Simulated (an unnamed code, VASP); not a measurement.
# Sr8HfZr7O24: results and run times by method

The system is a periodic cell of composition Sr8HfZr7O24. A run at the r²SCAN level (40 atoms, 1×1×1 shifted k mesh) took 74 min in VASP, with 1 MPI rank on an Intel Xeon Platinum 8259CL (Cascade Lake).

Cell: 40 atoms, space group P-1, edges of 8.171 Å, angles of 90°, 13.64 Å³ per atom. Single points with forces and stress, computed with VASP 6.6.1. Settings: plane waves to 520 eV with PAW (Hf_pv, O, Sr_sv, Zr_sv); a 1×1×1 shifted k mesh; no spin polarisation; symmetry off. Each run used 1 MPI rank on an Intel Xeon Platinum 8259CL (Cascade Lake).

| Method | Gap (eV) | Pressure (GPa) | Largest force (eV/Å) | Wall time | Notes |
| --- | --- | --- | --- | --- | --- |
| PBEsol | 4.34 | 0.3 | 0.180 | 24 min |  |
| r²SCAN | 4.91 | 2.7 | 0.272 | 74 min | also fields on a grid |

No cost ratio is given, since the runs differ in settings. The gap is 0.57 eV wider with r²SCAN than with PBEsol. The time of r²SCAN includes a first step with PBE, which took 22 min.

The cell is the same as above. Single point with forces, populations and analysis of states, computed with the unnamed code. Settings: plane waves to 500 eV with PAW; a 1×1×1 shifted k mesh; no spin polarisation; symmetry off. r²SCAN result: gap 4.93 eV, largest force 0.078 eV/Å.

Each step of the r²SCAN (VASP) run was launched with `mpirun -np 1 vasp_std > vasp.out`.

Each time is the wall time of a single run on a shared host, where other jobs can slow it. Gaps are read on the k mesh, which can miss the band edges. The 1×1×1 mesh is coarse, and a denser one would cost more. The results hold for the settings shown, and need not be converged.
